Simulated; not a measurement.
# What r²SCAN and CCSD(T) cost for C7H8Cl

C7H8Cl (SMILES CC1=CC=C(Cl)[CH+]C1) has 16 atoms, and is taken here with a charge of +1 and with spin multiplicity 1. A run at the CCSD(T)/def2-SVP level (156 basis functions) took 53 s, on 4 threads of an Arm Neoverse V1. Every run below took under a minute.

Neighbour distances: C–Cl 1.71 Å, C–C 1.37 to 1.48 Å, C–H 1.09 to 1.11 Å. Single points, computed with an electronic-structure code. Each run used 4 threads of an Arm Neoverse V1.

| Method | Basis | Energy (hartree) | Correlation energy (hartree) | Wall time | Notes |
| --- | --- | --- | --- | --- | --- |
| MP2 | def2-TZVPP (371 functions) | −730.35664 | −1.28692 | 16 s | 12 frozen orbitals |
| CCSD(T) | def2-SVP (156 functions) | −729.77147 | −1.15553 | 53 s | 12 frozen orbitals |

No ratio is drawn from the two times, since the runs differ in settings.

Another geometry was used too. Neighbour distances: C–Cl 1.72 Å, C–C 1.37 to 1.47 Å, C–H 1.08 to 1.10 Å. Single point, computed with an electronic-structure code. Settings: def2-SVP (156 functions); no search from other starts. r²SCAN-D4 took 2.7 s on 4 threads of an Arm Neoverse V1. Result: energy −730.93511 hartree.

The CCSD(T)/def2-SVP run was launched with `dft run input.yaml --threads 4 --pin off --max-ram 7830MiB --events-out events.jsonl --progress --plain --runs-dir runs`.

Times are wall-clock times, each measured once on a shared host, where other jobs can slow it. The times of the program are those of a development build of December 2026. Unless noted, its times include a search for a lower state from other starts. The results hold for the settings shown, and need not be converged.
